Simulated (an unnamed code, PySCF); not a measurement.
# C2H4ClCu at 12 levels of theory: results, times and hardware

C2H4ClCu has 8 atoms, and is taken here as neutral and with spin multiplicity 1. A run at the CCSD(T)/def2-TZVPP level (224 basis functions) needed 97 s in the unnamed code, on 4 threads of an Arm Neoverse V2, building on an earlier run.

Neighbour distances: Cu–Cl 2.10 Å, Cu–C 2.03 Å, C–C 1.39 Å, C–H 1.10 Å. Single points, computed with the unnamed code. Each one ran with 4 threads of an Arm Neoverse V2.

| Method | Basis | Energy (hartree) | Correlation energy (hartree) | HOMO–LUMO gap (eV) | Wall time | Notes |
| --- | --- | --- | --- | --- | --- | --- |
| PBE-D4 | def2-TZVP (168 functions) | −2178.90988 | – | 2.94 | 1.6 s | no search from other starts; started from an earlier run |
| B97M-V | def2-TZVP (168 functions) | −2178.98475 | – | 3.35 | 6.5 s | no search from other starts; started from an earlier run |
| r²SCAN-D4 | def2-TZVP (168 functions) | −2179.35565 | – | 3.30 | 3.5 s | no search from other starts; started from an earlier run |
| HF | def2-TZVP (168 functions) | −2176.56600 | – | 11.60 | 1.4 s | no search from other starts; started from an earlier run |
| B3LYP-D4 | def2-TZVP (168 functions) | −2179.51644 | – | 4.70 | 2.2 s | no search from other starts; started from an earlier run |
| PBE0-D4 | def2-TZVP (168 functions) | −2178.94654 | – | 5.17 | 2.4 s | no search from other starts; started from an earlier run |
| ωB97M-V | def2-TZVP (168 functions) | −2179.27808 | – | 9.50 | 7.0 s | no search from other starts; started from an earlier run |
| PBE-QIDH | cc-pVDZ (109 functions) | −2178.62959 | – | – | 2.6 s | 12 frozen orbitals |
| MP2 | def2-TZVP (168 functions) | −2177.55012 | −0.98410 | – | 1.7 s | 16 frozen orbitals; no search from other starts; started from an earlier run |
| RPA@PBE | def2-TZVP (168 functions) | −2177.90814 | −1.42076 | – | 3.1 s | 16 frozen orbitals; no search from other starts; started from an earlier run |
| CCSD(T) | def2-TZVPP (224 functions) | −2177.65061 | −1.08154 | – | 97 s | 16 frozen orbitals; no search from other starts; started from an earlier run |

No ratio to PBE-D4/def2-TZVP is drawn for the higher levels, because of different settings or a start from an earlier run.

Another geometry was used too. Neighbour distances: Cu–Cl 2.09 Å, Cu–C 2.04 Å, C–C 1.36 Å, C–H 1.09 Å. Single points, computed with PySCF 2.14.0. Settings: density fitting. Each one ran with 2 threads of an Intel Xeon at 2.5 GHz (Skylake/Cascade Lake).

| Method | Basis | Energy (hartree) | Correlation energy (hartree) | HOMO–LUMO gap (eV) | Dipole (D) | Notes |
| --- | --- | --- | --- | --- | --- | --- |
| PBE-D4 | def2-TZVPP (224 functions) | −2178.91437 | – | 3.05 | 5.41 |  |
| r²SCAN-D4 | def2-TZVPP (224 functions) | −2179.36078 | – | 3.41 | 5.69 |  |
| ωB97M-V | def2-TZVPP (224 functions) | −2179.28457 | – | 9.64 | 6.31 |  |
| B2PLYP | def2-TZVPP (224 functions) | −2179.07088 | – | – | – | 12 frozen orbitals |
| MP2 | def2-QZVPP (404 functions) | −2178.13227 | −1.50076 | – | – | 12 frozen orbitals |
| CCSD(T) | def2-SVP (97 functions) | −2176.94206 | −0.84682 | – | – | 12 frozen orbitals |

The CCSD(T)/def2-TZVPP run was launched with `dft run in.yaml --threads 4 --pin off --events-out ev --progress --plain --max-ram 3916MiB`.

Times are wall-clock times, each measured once on a shared host, where other jobs can slow it. The times of the unnamed code are those of a development build of December 2026. Unless noted, its times include a search for a lower state from other starts. The results hold for the settings shown, and need not be converged.
